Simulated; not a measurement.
# How long does HSE06 take for Si15C15Sb?

The system is a supercell of composition Si15C15Sb. A run at the HSE06 level (31 atoms, 1×1×1 shifted k mesh) took 15 s, on 8 threads of an Intel Xeon 6975P-C (Granite Rapids), building on an earlier run.

Cell: 31 atoms, edges of 6.188, 6.188 and 10.129 Å, angles of 90°, 90° and 120°, 10.83 Å³ per atom. Single points with forces, run with an electronic-structure code. Settings: a 1×1×1 shifted k mesh; spin-polarised; total moment held. Each run used 8 threads of an Intel Xeon 6975P-C (Granite Rapids).

| Method | Basis | Gap (eV) | Largest force (eV/Å) | Net moment (μB) | Wall time | Notes |
| --- | --- | --- | --- | --- | --- | --- |
| PBE | PAW (an earlier set), 550 eV | 0.40 | 0.028 | 1.00 | 2.2 s |  |
| r²SCAN | PAW (an earlier set), 500 eV | 0.70 | 0.144 | 1.00 | 3.3 s |  |
| HSE06 | PAW (an earlier set), 420 eV | – | 0.221 | – | 15 s | started from an earlier run; also populations, field gradients and analysis of states |

No ratio to PBE is drawn for r²SCAN or HSE06, since the runs differ in settings. At one k point in this cell, the results of HSE06 may be off.

The HSE06 run was launched with `dft run input.yaml --threads 8 --pin off --max-ram 19783MiB --backend cpu --events-out ev --progress --plain --runs-dir out`.

Times are wall-clock times, each measured once on a shared host, where other jobs can slow it. The times of the program are those of a development build of December 2026. With spin, its times can include a search for a lower state. Gaps lie between the cell's highest filled and lowest empty level on the k mesh. The 1×1×1 mesh is coarse, and a denser one would cost more. The results hold for the settings shown, and need not be converged.
